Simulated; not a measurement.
# C5H8BrCl: results and run times by method

C5H8BrCl (SMILES CCC(Cl)=CCBr) has 15 atoms, and is taken here as neutral and with spin multiplicity 1. A run at the CCSD(T)/def2-SVP level (160 basis functions) needed 66 s, on 4 threads of an Arm Neoverse V1.

Neighbour distances: C–Br 1.99 Å, C–Cl 1.75 Å, C–C 1.35 to 1.53 Å, C–H 1.10 Å. Single points, run with an electronic-structure code. Each one ran with 4 threads of an Arm Neoverse V1.
- MP2 (def2-TZVPP, 357 functions; 19 frozen orbitals): 15 s; energy −3227.29228 hartree, correlation energy −1.31110 hartree
- CCSD(T) (def2-SVP, 160 functions; 19 frozen orbitals): 66 s; energy −3226.45566 hartree, correlation energy −1.16149 hartree

No cost ratio is given, since the runs differ in settings.

Another geometry was used too. Neighbour distances: C–Br 1.98 Å, C–Cl 1.74 Å, C–C 1.33 to 1.52 Å, C–H 1.08 to 1.09 Å. Single point, run with an electronic-structure code. Settings: def2-SVP (160 functions); no search from other starts. r²SCAN-D4 took 2.7 s on 4 threads of an Arm Neoverse V1. Result: energy −3228.93726 hartree.

The CCSD(T)/def2-SVP run was launched with `dft run input.yaml --threads 4 --pin off --max-ram 7830MiB --events-out events.jsonl --progress --plain --runs-dir runs`.

Times are wall-clock times, each measured once on a host shared with other jobs, which makes it rough. The program was a development build of December 2026, and later builds may differ in speed. Unless noted, its times include a search for a lower state from other starts. Results belong to these settings; their convergence is not shown here.
